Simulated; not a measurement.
How long does BHLYP take for H2Cl2?

H2Cl2 has 4 atoms, and is taken here as neutral and with spin multiplicity 1. A geometry optimisation at the BHLYP-D4/def2-SVP level (46 basis functions) needed 11 s, on 1 thread of an AMD EPYC 7R43 (Zen 3). Every run below took under a minute.

Neighbour distances at the start: Cl–Cl 2.02 Å. No bond of normal length joins H, H and Cl2, which come within 0.78 Å. Geometry optimisation, run with an electronic-structure code. Settings: def2-SVP (46 functions); no search from other starts. BHLYP-D4 took 11 s on 1 thread of an AMD EPYC 7R43 (Zen 3). Result: energy −921.22948 hartree, dipole 0.09 D.

Neighbour distances at the start: Cl–Cl 2.02 Å. No bond of normal length joins H, H and Cl2, which come within 0.78 Å. Geometry optimisation, computed with an electronic-structure code. Settings: def2-SVP (46 functions); unrestricted. PBE took 22 s on 1 thread of an Arm Neoverse V1. Result: energy −920.85253 hartree, dipole 0.19 D.

The BHLYP-D4 run was launched with:
    dft run input.yaml --threads 1 --pin off --max-ram 2048MiB --backend cpu --events-out ev --progress --plain --runs-dir out

Each time is the wall time of a single run on a shared host, where other jobs can slow it. The times of the program are those of a development build of December 2026. Unless noted, its times include a search for a lower state from other starts. Results belong to these settings; their convergence is not shown here.
